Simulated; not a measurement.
# TaZn31S32: results and run times by method

The system is a supercell of composition TaZn31S32 with a charge of +2 per cell. A run at the HSE06 level (64 atoms, 1×1×1 shifted k mesh) needed 75 s, on one NVIDIA GB300 GPU and 8 threads of an Arm Neoverse V2.

Cell: 64 atoms, edges of 10.713 Å, angles of 90°, 19.21 Å³ per atom. Single point with forces, populations and analysis of states, run with an electronic-structure code. Settings: plane waves to 420 eV with PAW; a 1×1×1 shifted k mesh; spin-polarised; symmetry off. HSE06 took 75 s on one NVIDIA GB300 GPU and 8 threads of an Arm Neoverse V2. Result: largest force 0.149 eV/Å.

At one k point in this cell, the results of HSE06 may be off.

Starting cell: 64 atoms, edges of 10.713 Å, angles of 90°, 19.21 Å³ per atom. Its atoms' positions may differ from those above. Relaxation of the atoms, computed with an electronic-structure code. Further output: populations. Settings: plane waves to 420 eV with PAW; a 1×1×1 shifted k mesh; spin-polarised; symmetry off. PBEsol took 23 s on one NVIDIA GB300 GPU and 8 threads of an Arm Neoverse V2. Result: gap 0.02 eV, net moment 1.00 μB.

The HSE06 run was launched with `dft run in.yaml --threads 8 --pin off --max-ram 118750MiB --runs-dir r --events-out ev --progress --plain --backend cuda --devices 0,`.

Times are wall-clock times, each measured once on a host shared with other jobs, which makes it rough. Other jobs may have used the GPU too. The program was a development build of December 2026, and later builds may differ in speed. With spin, its times can include a search for a lower state. Gaps lie between the cell's highest filled and lowest empty level on the k mesh. The results hold for the settings shown, and need not be converged.
